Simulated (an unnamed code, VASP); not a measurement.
# How long does HSE06 take for Mg32Se31?

The system is a supercell of composition Mg32Se31 with a charge of +2 per cell. A run at the HSE06 level (63 atoms, 1×1×1 shifted k mesh) took 25 s in the unnamed code, on one NVIDIA GB200 GPU and 8 threads of an Arm Neoverse V2.

Cell: 63 atoms, edges of 10.899 Å, angles of 90°, 20.55 Å³ per atom. Single point with forces, populations and analysis of states, run with the unnamed code. Settings: plane waves to 420 eV with PAW; a 1×1×1 shifted k mesh; no spin polarisation; symmetry off. HSE06 took 25 s on one NVIDIA GB200 GPU and 8 threads of an Arm Neoverse V2. Result: gap 2.75 eV, largest force 0.072 eV/Å.

The cell is the same as above. Single point with forces and stress, run with VASP 6.6.1. Settings: plane waves to 520 eV with PAW (Mg, Se); a 1×1×1 shifted k mesh; no spin polarisation; symmetry off. PBEsol result: largest force 0.023 eV/Å.

The HSE06 run was launched with `dft run in.yaml --threads 8 --pin off --max-ram 118750MiB --runs-dir r --events-out ev --progress --plain --backend cuda --devices 0, --max-vram 170GiB`.

Each time is the wall time of a single run on a host shared with other jobs, which makes it rough. Other jobs may have used the GPU too. The times of the unnamed code are those of a development build of December 2026. Gaps lie between the cell's highest filled and lowest empty level on the k mesh. Results belong to these settings; their convergence is not shown here.
